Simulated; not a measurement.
# The cost of calculations on C2H3LiOZn

C2H3LiOZn has 8 atoms, and is taken here as neutral and with spin multiplicity 1. A run at the CCSD(T)/def2-SVP level (97 basis functions) needed 8.1 s, on 1 thread of an AMD EPYC 9R45 (Zen 5).

Neighbour distances include: Zn–C 1.89 to 2.43 Å, Li–Zn 2.47 Å, C–O 1.34 Å, C–C 1.36 Å. Single points, computed with an electronic-structure code. Each run used 1 thread of an AMD EPYC 9R45 (Zen 5).
- PBE0 (def2-TZVPD, 209 functions; also forces): 5.1 s; energy −1939.77350 hartree, HOMO–LUMO gap 4.45 eV, dipole 4.52 D
- MP2 (def2-TZVPP, 218 functions; 8 frozen orbitals): 3.6 s; energy −1939.09623 hartree, correlation energy −1.45312 hartree
- CCSD(T) (def2-SVP, 97 functions; 8 frozen orbitals): 8.1 s; energy −1938.08317 hartree, correlation energy −0.86643 hartree

No ratio to PBE0/def2-TZVPD is drawn for MP2/def2-TZVPP or CCSD(T)/def2-SVP, since the runs differ in settings.

The CCSD(T)/def2-SVP run was launched with `dft run input.yaml --threads 1 --pin off --max-ram 2610MiB --events-out events.jsonl --progress --plain --runs-dir runs`.

Each time is the wall time of a single run on a host shared with other jobs, which makes it rough. The program was a development build of December 2026, and later builds may differ in speed. Unless noted, its times include a search for a lower state from other starts. The results hold for the settings shown, and need not be converged.
